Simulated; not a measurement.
# Si32C31N: results and run times by method

The system is a supercell of composition Si32C31N. A run at the HSE06 level (64 atoms, 1×1×1 shifted k mesh) needed 13 s, on one NVIDIA GB200 GPU and 8 threads of an Arm Neoverse V2.

Cell: 64 atoms, edges of 8.714 Å, angles of 90°, 10.34 Å³ per atom. Single points with forces, populations and analysis of states, computed with an electronic-structure code. Settings: a 1×1×1 shifted k mesh; spin-polarised; symmetry off. Each one ran with one NVIDIA GB200 GPU and 8 threads of an Arm Neoverse V2.

| Method | Basis | Gap (eV) | Largest force (eV/Å) | Net moment (μB) | Wall time |
| --- | --- | --- | --- | --- | --- |
| r²SCAN | PAW, 500 eV | 0.22 | 0.065 | 1.00 | 3.4 s |
| HSE06 | PAW, 420 eV | 0.52 | 0.025 | 1.00 | 13 s |

No ratio is drawn from the two times, since the runs differ in settings. At one k point in this cell, the results of HSE06 may be off.

The HSE06 run was launched with `dft run in.yaml --threads 8 --pin off --max-ram 118750MiB --runs-dir r --events-out ev --progress --plain --backend cuda --devices 0, --max-vram 170GiB`.

Each time is the wall time of a single run on a shared host, where other jobs can slow it. Other jobs may have used the GPU too. The times of the program are those of a development build of December 2026. With spin, its times can include a search for a lower state. Gaps lie between the cell's highest filled and lowest empty level on the k mesh. The 1×1×1 mesh is coarse, and a denser one would cost more. Results belong to these settings; their convergence is not shown here.
